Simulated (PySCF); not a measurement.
The cost of calculations on C2H5F3O2Si

C2H5F3O2Si (SMILES O[SiH2]OCC(F)(F)F) has 13 atoms, and is taken here as neutral and with spin multiplicity 1. An NMR calculation at the HSE06/6-311G** level (182 basis functions) finished in 42 s in PySCF, on 1 thread of an Arm Neoverse V1. Every run below took under a minute.

Neighbour distances include: Si–O 1.61 to 1.65 Å, C–F 1.33 to 1.34 Å, C–O 1.37 Å, C–C 1.52 Å. NMR calculations, computed with PySCF 2.14.0 (with in-house routines). Settings: density fitting. Each one ran with 1 thread of an Arm Neoverse V1.

Method  Basis                     Mean C shielding (ppm)  Mean H shielding (ppm)  HOMO–LUMO gap (eV)  Wall time  Notes
HSE06   6-311G** (182 functions)  91.5                    27.94                   8.52                42 s
PBE0    pcSseg-1 (168 functions)  87.1                    27.60                   9.47                21 s       also field gradients

No cost ratio is given, since the runs differ in settings.

Times are wall-clock times, each measured once on a shared host, where other jobs can slow it. Results belong to these settings; their convergence is not shown here.
